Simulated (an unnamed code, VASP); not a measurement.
# NbAgN2: results and run times by method

The system is a crystal of composition NbAgN2. A relaxation of cell and atoms at the r²SCAN+rVV10 level (8 atoms, 12×12×2 k mesh) needed 44 s in the unnamed code, on 4 threads of an Arm Neoverse V1.

Starting cell: 8 atoms, space group P6_3/mmc, edges of 3.058, 3.058 and 11.804 Å, angles of 90°, 90° and 120°, 11.95 Å³ per atom. Relaxation of cell and atoms, computed with the unnamed code. Settings: plane waves to 500 eV with PAW; a 12×12×2 k mesh; no spin polarisation. r²SCAN+rVV10 took 44 s on 4 threads of an Arm Neoverse V1. Result: relaxed volume 12.24 Å³/atom, no gap.

The cell is the same as at the start above. Single point with forces and stress, computed with VASP 6.6.1. Settings: plane waves to 600 eV with PAW (Ag, N, Nb_sv); a 9×9×2 k mesh; no spin polarisation; PBEsol. Result: no gap, pressure −0.5 GPa.

The r²SCAN+rVV10 run was launched with `dft run input.yaml --threads 4 --pin off --max-ram 4608MiB --backend cpu --events-out ev --progress --plain --runs-dir out`.

Times are wall-clock times, each measured once on a shared host, where other jobs can slow it. The times of the unnamed code are those of a development build of December 2026. Results belong to these settings; their convergence is not shown here.
